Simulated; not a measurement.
# What PBE and PBE0 cost for Cd7Te7

Cd7Te7 has 14 atoms, and is taken here with a charge of +1 and with spin multiplicity 2. A run at the PBE0-D4/def2-TZVP level (630 basis functions) took 14 s, on one NVIDIA H100 GPU and 2 threads of an AMD EPYC 7R13 (Zen 3). Every run below took under a minute.

Neighbour distances: Te–Te 3.06 Å, Cd–Te 2.68 to 3.14 Å, Cd–Cd 3.22 to 3.45 Å. Single points, computed with an electronic-structure code. Settings: def2-TZVP (630 functions); unrestricted; no search from other starts; density fitting; core potential. Each run used one NVIDIA H100 GPU and 2 threads of an AMD EPYC 7R13 (Zen 3).

| Method | Energy (hartree) | Wall time | Notes |
| --- | --- | --- | --- |
| PBE-D4 | −3050.99382 | 10 s | started from an earlier run |
| PBE0-D4 | −3051.03400 | 14 s |  |
| r²SCAN0-D4 | −3051.65442 | 34 s | started from an earlier run |

No ratio to PBE-D4 is drawn for PBE0-D4 or r²SCAN0-D4, because of different settings or a start from an earlier run.

The PBE0-D4 run was launched with `dft run in.yaml --threads 2 --pin off --events-out ev --progress --plain --max-ram 31744MiB --backend cuda --devices 0, --max-vram 18GiB`.

Times are wall-clock times, each measured once on a host shared with other jobs, which makes it rough. Other jobs may have used the GPU too. The program was a development build of December 2026, and later builds may differ in speed. Results belong to these settings; their convergence is not shown here.
